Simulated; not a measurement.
# C3H10SSi at 4 levels of theory: results, times and hardware

C3H10SSi (SMILES CCC([SiH3])S) has 15 atoms, and is taken here as neutral and with spin multiplicity 1. A run at the CCSD(T)/def2-SVP level (128 basis functions) took 37 s, on 2 threads of an Intel Xeon at 2.5 GHz (Skylake/Cascade Lake). Every run below took under a minute.

Neighbour distances include: C–S 1.85 Å, Si–C 1.91 Å, C–C 1.53 to 1.54 Å, S–H 1.36 Å. Single points, run with an electronic-structure code. Hardware for each run: 2 threads of an Intel Xeon at 2.5 GHz (Skylake/Cascade Lake).

| Method | Basis | Energy (hartree) | Correlation energy (hartree) | Wall time | Notes |
| --- | --- | --- | --- | --- | --- |
| MP2 | def2-TZVPP (317 functions) | −806.78888 | −0.84159 | 36 s | 13 frozen orbitals |
| CCSD(T) | def2-SVP (128 functions) | −806.35474 | −0.77503 | 37 s | 13 frozen orbitals |

No ratio is drawn from the two times, since the runs differ in settings.

Neighbour distances at the start include: C–S 1.81 Å, Si–C 1.96 Å, C–C 1.51 to 1.56 Å, S–H 1.35 Å. Geometry optimisation, run with an electronic-structure code. Settings: 6-31G (73 functions). PBE0 took 35 s on 1 thread of an Arm Neoverse V2. Result: energy −807.47303 hartree, dipole 1.79 D.

Another geometry was used too. Neighbour distances include: C–S 1.84 Å, Si–C 1.92 Å, C–C 1.52 Å, S–H 1.34 Å. Single point, run with an electronic-structure code. Settings: def2-SVP (128 functions); no search from other starts. r²SCAN-D4 took 7.2 s on 2 threads of an Intel Xeon at 2.5 GHz (Skylake/Cascade Lake). Result: energy −807.57746 hartree, HOMO–LUMO gap 5.58 eV.

The CCSD(T)/def2-SVP run was launched with `dft run input.yaml --threads 2 --pin off --max-ram 5220MiB --events-out events.jsonl --progress --plain --runs-dir runs`.

Times are wall-clock times, each measured once on a host shared with other jobs, which makes it rough. The program was a development build of December 2026, and later builds may differ in speed. Unless noted, its times include a search for a lower state from other starts. Results belong to these settings; their convergence is not shown here.
